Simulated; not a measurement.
# Timings for Li32BiCl31: PBEsol and HSE06

The system is a supercell of composition Li32BiCl31 with a charge of −2 per cell. A run at the HSE06 level (64 atoms, 1×1×1 shifted k mesh) needed 3.1 min, on 7 threads of an Arm Neoverse V2. Every run below took under five minutes.

Cell: 64 atoms, edges of 10.133 Å, angles of 90°, 16.26 Å³ per atom. Single point with forces, populations and analysis of states, run with an electronic-structure code. Settings: plane waves to 420 eV with PAW; a 1×1×1 shifted k mesh; no spin polarisation; symmetry off. HSE06 took 3.1 min on 7 threads of an Arm Neoverse V2. Result: gap 3.63 eV, largest force 0.064 eV/Å.

Starting cell: 64 atoms, edges of 10.133 Å, angles of 90°, 16.26 Å³ per atom. Its atoms' positions may differ from those above. Relaxation of the atoms, computed with an electronic-structure code. Further output: populations. Settings: plane waves to 420 eV with PAW; a 1×1×1 shifted k mesh; no spin polarisation; symmetry off. PBEsol took 26 s on 7 threads of an Arm Neoverse V2. Result: gap 2.62 eV.

The HSE06 run was launched with `dft run in.yaml --threads 7 --pin off --max-ram 13300MiB --runs-dir r --events-out ev --progress --plain`.

Times are wall-clock times, each measured once on a host shared with other jobs, which makes it rough. The times of the program are those of a development build of December 2026. Gaps lie between the cell's highest filled and lowest empty level on the k mesh. The results hold for the settings shown, and need not be converged.
